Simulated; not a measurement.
# C3H7NO2: results and run times by method

C3H7NO2 (SMILES CCN.O=C=O) has 13 atoms, and is taken here as neutral and with spin multiplicity 1. A geometry optimisation at the PBE0-D4/def2-TZVPP level (284 basis functions) needed 3.3 min, on 4 threads of an AMD EPYC 7R43 (Zen 3).

Neighbour distances at the start include: C–O 1.18 Å, C–N 1.46 Å, C–C 1.53 Å, N–H 1.03 Å. No bond of normal length joins C2H7N and CO2, which come within 2.68 Å. Geometry optimisations, run with an electronic-structure code.
- PBE-D4 (def2-SVP, 119 functions): 56 s on 4 threads of an Arm Neoverse N1; energy −323.15533 hartree, dipole 2.21 D
- HF (6-31G*, 104 functions): 55 s on 4 threads of an Arm Neoverse N1; energy −321.88725 hartree, dipole 2.00 D
- PBE0-D4 (def2-TZVPP, 284 functions): 3.3 min on 4 threads of an AMD EPYC 7R43 (Zen 3); energy −323.53952 hartree, dipole 1.92 D

No ratio to PBE-D4/def2-SVP is drawn for PBE0-D4/def2-TZVPP, since the runs differ in hardware and settings.

The PBE0-D4/def2-TZVPP run was launched with `dft run input.yaml --threads 4 --pin off --max-ram 10240MiB --backend cpu --events-out ev --progress --plain --runs-dir out`.

Times are wall-clock times, each measured once on a shared host, where other jobs can slow it. The times of the program are those of a development build of December 2026. Unless noted, its times include a search for a lower state from other starts. Results belong to these settings; their convergence is not shown here.
